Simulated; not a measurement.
# CH4: results and run times by method

CH4 has 5 atoms, and is taken here with a charge of −1 and with spin multiplicity 2. A run at the CCSD(T)/def2-TZVPP level (87 basis functions) needed 2.8 s, on 1 thread of an Arm Neoverse V2. Every run below took under ten seconds.

Neighbour distances: C–H 1.13 Å. Single points, computed with an electronic-structure code. Settings: def2-TZVPP (87 functions); unrestricted. Hardware for each run: 1 thread of an Arm Neoverse V2.

| Method | Energy (hartree) | Correlation energy (hartree) | Wall time | Notes |
| --- | --- | --- | --- | --- |
| PBE | −40.35572 | – | 0.88 s |  |
| SVWN5 | −40.01312 | – | 0.48 s |  |
| r²SCAN | −40.38740 | – | 1.8 s |  |
| HF | −40.06656 | – | 0.24 s |  |
| B3LYP | −40.42803 | – | 0.92 s |  |
| PBE0-D4 | −40.36127 | – | 0.90 s |  |
| ωB97M-V | −40.36779 | – | 3.3 s |  |
| B2PLYP | −40.36714 | – | 2.3 s | 1 frozen orbital |
| MP2 | −40.28483 | −0.21827 | 0.68 s | 1 frozen orbital |
| RPA@PBE | −40.44932 | −0.39286 | 2.5 s | 1 frozen orbital |
| CCSD(T) | −40.31327 | −0.24671 | 2.8 s | 1 frozen orbital |

No ratio to PBE is drawn for the higher levels, because of different settings or searches for a lower state. MP2 gives 88 % of the correlation energy of CCSD(T).

The CCSD(T) run was launched with `dft run molecule.yaml --threads 1 --pin off --max-ram 3480MiB --events-out events.jsonl --progress --plain --runs-dir runs`.

Each time is the wall time of a single run on a host shared with other jobs, which makes it rough. The program was a development build of December 2026, and later builds may differ in speed. Unless noted, its times include a search for a lower state from other starts. The results hold for the settings shown, and need not be converged.
